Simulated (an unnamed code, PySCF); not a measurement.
# The cost of calculations on SiH4

SiH4 has 5 atoms, and is taken here with a charge of +1 and with spin multiplicity 2. A run at the CCSD(T)/def2-TZVPP level (98 basis functions) finished in 4.8 s in the unnamed code, on 1 thread of an Arm Neoverse V2.

Neighbour distances: Si–H 1.49 Å. No bond of normal length joins SiH2, H and H, which come within 0.81 Å. Single points, run with the unnamed code. Settings: def2-TZVPP (98 functions); unrestricted. Each one ran with 1 thread of an Arm Neoverse V2.

| Method | Energy (hartree) | Correlation energy (hartree) | Wall time | Notes |
| --- | --- | --- | --- | --- |
| PBE | −291.32652 | – | 1.2 s |  |
| SVWN5 | −290.27442 | – | 0.70 s |  |
| r²SCAN | −291.45523 | – | 3.3 s |  |
| HF | −290.88394 | – | 0.44 s |  |
| B3LYP | −291.51289 | – | 1.6 s |  |
| PBE0-D4 | −291.35812 | – | 1.6 s |  |
| ωB97M-V | −291.44266 | – | 5.7 s |  |
| B2PLYP | −291.35740 | – | 2.1 s | 5 frozen orbitals |
| MP2 | −291.00049 | −0.11655 | 0.56 s | 5 frozen orbitals |
| RPA@PBE | −291.14075 | −0.27556 | 1.8 s | 5 frozen orbitals |
| CCSD(T) | −291.03108 | −0.14714 | 4.8 s | 5 frozen orbitals |

No ratio to PBE is drawn for the higher levels, because of different settings or searches for a lower state. MP2 gives 79 % of the correlation energy of CCSD(T).

Another geometry was used too. Neighbour distances: Si–H 1.48 Å. No bond of normal length joins SiH2, H and H, which come within 0.80 Å. Single points, run with PySCF 2.14.0. Settings: def2-TZVPP (98 functions); unrestricted; density fitting. Each one ran with 1 thread of an Intel Xeon at 2.5 GHz (Skylake/Cascade Lake).

| Method | Energy (hartree) | Correlation energy (hartree) | Notes |
| --- | --- | --- | --- |
| PBE-D4 | −291.32755 | – |  |
| r²SCAN-D4 | −291.45564 | – |  |
| B3LYP-D4 | −291.51483 | – |  |
| PBE-QIDH | −291.26918 | – | 5 frozen orbitals |
| CCSD(T) | −291.03142 | −0.14704 | 5 frozen orbitals |

The CCSD(T) (unnamed code) run was launched with `dft run molecule.yaml --threads 1 --pin off --max-ram 3480MiB --events-out events.jsonl --progress --plain --runs-dir runs`.

Times are wall-clock times, each measured once on a host shared with other jobs, which makes it rough. The unnamed code was a development build of December 2026, and later builds may differ in speed. Unless noted, its times include a search for a lower state from other starts. Results belong to these settings; their convergence is not shown here.
